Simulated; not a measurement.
# Zn12H32O12 at 2 levels of theory: results, times and hardware

Zn12H32O12 has 56 atoms, and is taken here with a charge of −1 and with spin multiplicity 2. A run at the PBE0-D4/def2-SVP level (700 basis functions) finished in 14 s, on one NVIDIA H100 GPU and 4 threads of an AMD EPYC 7R13 (Zen 3). Every run below took under a minute.

Neighbour distances: Zn–Zn 2.60 to 3.01 Å, Zn–O 1.91 to 2.22 Å, Zn–H 1.54 to 1.81 Å, O–H 0.97 to 1.14 Å. No bond of normal length joins its 7 pieces, which come within 0.78 Å. Single points, run with an electronic-structure code. Settings: def2-SVP (700 functions); unrestricted; no search from other starts; density fitting. Hardware for each run: one NVIDIA H100 GPU and 4 threads of an AMD EPYC 7R13 (Zen 3).

| Method | Energy (hartree) | Wall time | Notes |
| --- | --- | --- | --- |
| PBE-D4 | −22267.13361 | 8.0 s | started from an earlier run |
| PBE0-D4 | −22267.47026 | 14 s |  |

No cost ratio is given, since the runs differ in settings. The highest filled level lies above zero in at least one run, where the extra charge is then held only by the finite basis.

The PBE0-D4 run was launched with `dft run in.yaml --threads 4 --pin off --events-out ev --progress --plain --max-ram 41984MiB --backend cuda --devices 0, --max-vram 37GiB`.

Each time is the wall time of a single run on a host shared with other jobs, which makes it rough. Other jobs may have used the GPU too. The program was a development build of December 2026, and later builds may differ in speed. The results hold for the settings shown, and need not be converged.
